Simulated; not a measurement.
# How long does r²SCAN take for InAlNH2F?

InAlNH2F has 6 atoms, and is taken here as neutral and with spin multiplicity 1. A run at the r²SCAN-D4/def2-SVP level (82 basis functions) needed 1.3 s, on 2 threads of an Intel Xeon Platinum 8259CL (Cascade Lake).

Neighbour distances: In–F 2.10 Å, Al–N 1.70 Å, Al–H 1.56 Å, N–H 1.02 Å. No bond of normal length joins AlNH2 and InF, which come within 2.33 Å. Single points, computed with an electronic-structure code. Each run used 2 threads of an Intel Xeon Platinum 8259CL (Cascade Lake).

| Method | Basis | Energy (hartree) | HOMO–LUMO gap (eV) | Wall time | Notes |
| --- | --- | --- | --- | --- | --- |
| r²SCAN-D4 | def2-SVP (82 functions) | −588.13407 | 3.20 | 1.3 s | no search from other starts; core potential |
| HF | STO-3G (48 functions) | −6074.67483 | – | 0.58 s |  |

No cost ratio is given, since the runs differ in settings.

The r²SCAN-D4/def2-SVP run was launched with `dft run input.yaml --threads 2 --pin off --max-ram 4350MiB --events-out events.jsonl --progress --plain --runs-dir runs`.

Each time is the wall time of a single run on a host shared with other jobs, which makes it rough. The times of the program are those of a development build of December 2026. Unless noted, its times include a search for a lower state from other starts. The results hold for the settings shown, and need not be converged.
